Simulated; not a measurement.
# The cost of calculations on Cs2MnS2

The system is a crystal of composition Cs2MnS2. A run at the r²SCAN level (5 atoms, 6×6×6 k mesh) took 3.2 min, on 1 thread of an Arm Neoverse V1. Every run below took under five minutes.

Cell: 5 atoms, space group I4/mmm, edges of 8.288 Å, angles of 132.9°, 132.9° and 68.8°, 59.96 Å³ per atom. Single points with populations, computed with an electronic-structure code. Settings: a 6×6×6 k mesh; spin-polarised. Hardware for each run: 1 thread of an Arm Neoverse V1.

| Method | Basis | Gap (eV) | Pressure (GPa) | Largest force (eV/Å) | Net moment (μB) | Wall time | Notes |
| --- | --- | --- | --- | --- | --- | --- | --- |
| PBE | PAW, 420 eV | 0.83 | – | – | 5.00 | 54 s | started from an earlier run; also analysis of states |
| r²SCAN | PAW, 500 eV | 1.54 | 0.0 | 0.068 | 5.00 | 3.2 min | also forces and stress |

No cost ratio is given, since the runs differ in settings.

The r²SCAN run was launched with `dft run input.yaml --threads 1 --pin off --max-ram 2560MiB --backend cpu --events-out ev --progress --plain --runs-dir out`.

Each time is the wall time of a single run on a shared host, where other jobs can slow it. The times of the program are those of a development build of December 2026. With spin, its times can include a search for a lower state. Gaps are read on the k mesh, which can miss the band edges. Some runs may not have reached the lowest state. Results belong to these settings; their convergence is not shown here.
